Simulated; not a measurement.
Timings for Cu3Al: PBE, CCSD(T) and more

Cu3Al has 4 atoms, and is taken here with a charge of −1 and with spin multiplicity 2. A run at the CCSD(T)/def2-SVPD level (126 basis functions) finished in 32 s, on 4 threads of an AMD EPYC 7B13 (Zen 3), building on an earlier run.

Neighbour distances: Cu–Cu 2.34 to 2.63 Å, Cu–Al 2.40 to 2.48 Å. Single points, computed with an electronic-structure code. Settings: unrestricted; no search from other starts. Hardware for each run: 4 threads of an AMD EPYC 7B13 (Zen 3).

Method     Basis                       Energy (hartree)  Correlation energy (hartree)  Wall time  Notes
LDA        def2-TZVPD (187 functions)  −5154.82741       –                             2.6 s      started from an earlier run
PBE-D4     def2-TZVPD (187 functions)  −5163.27363       –                             4.5 s      started from an earlier run
r²SCAN-D4  def2-TZVPD (187 functions)  −5164.04798       –                             13 s       started from an earlier run; also forces
HF         6-31G (94 functions)        −5157.72773       –                             2.9 s
B3LYP-D4   6-31G (94 functions)        −5163.23077       –                             4.2 s
PBE0-D4    def2-TZVPD (187 functions)  −5163.24828       –                             8.5 s      started from an earlier run
B2PLYP     def2-TZVPD (187 functions)  −5163.06902       –                             15 s       32 frozen orbitals; started from an earlier run
MP2        def2-TZVPD (187 functions)  −5160.13010       −1.42410                      9.5 s      32 frozen orbitals; started from an earlier run
RPA@PBE    def2-TZVPD (187 functions)  −5160.35972       −1.83436                      7.0 s      32 frozen orbitals; started from an earlier run
CCSD(T)    def2-SVPD (126 functions)   −5158.97032       −1.02772                      32 s       32 frozen orbitals; started from an earlier run

At the same numerical settings on the same kind of machine, B3LYP-D4/6-31G took about 1.5 times as long as HF/6-31G. No ratio to HF/6-31G is drawn for the other higher levels, since the runs differ in settings. The highest filled level lies above zero in at least one run, where the extra charge is then held only by the finite basis. ⟨S²⟩ of the unrestricted determinant reaches 1.43, against 0.75 for a pure spin state. The T1 diagnostic reaches 0.059, so coupled cluster is less dependable here than usual.

The CCSD(T)/def2-SVPD run was launched with:
    dft run in.yaml --threads 4 --pin off --events-out ev --progress --plain --max-ram 4787MiB

Each time is the wall time of a single run on a shared host, where other jobs can slow it. The program was a development build of December 2026, and later builds may differ in speed. Results belong to these settings; their convergence is not shown here.
